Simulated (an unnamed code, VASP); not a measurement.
# How long does r²SCAN take for GeP4Te2?

The system is a crystal of composition GeP4Te2. A relaxation of cell and atoms at the r²SCAN+rVV10 level (7 atoms, 6×6×6 k mesh) finished in 97 s in the unnamed code, on 4 threads of an Arm Neoverse V1.

Starting cell: 7 atoms, space group I422, edges of 5.780 Å, angles of 109.2°, 109.2° and 109.9°, 21.23 Å³ per atom. Relaxation of cell and atoms, computed with the unnamed code. Further output: fields on a grid. Settings: plane waves to 500 eV with PAW; a 6×6×6 k mesh; no spin polarisation. r²SCAN+rVV10 took 97 s on 4 threads of an Arm Neoverse V1. Result: relaxed volume 22.63 Å³/atom, no gap.

The cell is the same as at the start above. Single point with forces and stress, computed with VASP 6.6.1. Settings: plane waves to 500 eV with PAW (Ge_d, P, Te); a 4×4×4 k mesh; no spin polarisation; PBEsol with 1 MPI rank on an Intel Xeon. Result: no gap, pressure 0.0 GPa.

The r²SCAN+rVV10 run was launched with `dft run input.yaml --threads 4 --pin off --max-ram 4608MiB --backend cpu --events-out ev --progress --plain --runs-dir out`.

Each time is the wall time of a single run on a shared host, where other jobs can slow it. The times of the unnamed code are those of a development build of December 2026. Results belong to these settings; their convergence is not shown here.
